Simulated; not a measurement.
# What PBE and r²SCAN cost for TiZn2

The system is a crystal of composition TiZn2. A run at the r²SCAN level (3 atoms, 18×18×18 k mesh) needed 68 s, on 1 thread of an Arm Neoverse V2. Every run below took under five minutes.

Starting cell: 3 atoms, space group I4/mmm, edges of 4.381 Å, angles of 138.3°, 138.3° and 60.5°, 12.27 Å³ per atom. Relaxation of cell and atoms, run with an electronic-structure code. Settings: plane waves to 420 eV with PAW; a 9×9×9 k mesh; no spin polarisation. PBE took 92 s on 1 thread of an Arm Neoverse V2. Result: relaxed volume 15.16 Å³/atom, no gap.

Another cell: 3 atoms, space group I4/mmm, edges of 6.000 Å, angles of 152.6°, 152.6° and 39.1°, 15.17 Å³ per atom. Single point with forces and stress, run with an electronic-structure code. Settings: plane waves to 500 eV with PAW; an 18×18×18 k mesh; no spin polarisation. r²SCAN took 68 s on 1 thread of an Arm Neoverse V2. Result: no gap, pressure −3.2 GPa, largest force 0.089 eV/Å.

The r²SCAN run was launched with `dft run input.yaml --threads 1 --pin off --max-ram 2560MiB --backend cpu --events-out ev --progress --plain --runs-dir out`.

Each time is the wall time of a single run on a host shared with other jobs, which makes it rough. The times of the program are those of a development build of December 2026. The results hold for the settings shown, and need not be converged.
